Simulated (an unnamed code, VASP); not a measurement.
# CaSnF4 at 2 levels of theory: results, times and hardware

The system is a crystal of composition CaSnF4. A relaxation of cell and atoms at the r²SCAN+rVV10 level (6 atoms, 6×6×4 k mesh) finished in 3.9 min in the unnamed code, on 2 threads of an Intel Xeon at 2.7 GHz.

Starting cell: 6 atoms, space group P2/m, edges of 4.631, 3.660 and 6.424 Å, angles of 90°, 91.3° and 90°, 18.14 Å³ per atom. Relaxation of cell and atoms, run with the unnamed code. Settings: plane waves to 500 eV with PAW; a 6×6×4 k mesh; no spin polarisation. r²SCAN+rVV10 took 3.9 min on 2 threads of an Intel Xeon at 2.7 GHz. Result: relaxed volume 15.61 Å³/atom, gap 2.21 eV.

The cell is the same as at the start above. Single point with forces, stress and fields on a grid, run with VASP 6.6.1. Settings: plane waves to 600 eV with PAW (Ca_sv, F, Sn_d); a 4×6×4 k mesh; no spin polarisation. PBEsol result: gap 2.54 eV, pressure 0.0 GPa, largest force 0.035 eV/Å.

The r²SCAN+rVV10 run was launched with `dft run input.yaml --threads 2 --pin off --max-ram 2211MiB --backend cpu --events-out ev --progress --plain --runs-dir out`.

Each time is the wall time of a single run on a host shared with other jobs, which makes it rough. The unnamed code was a development build of December 2026, and later builds may differ in speed. Gaps are read on the k mesh, which can miss the band edges. The results hold for the settings shown, and need not be converged.
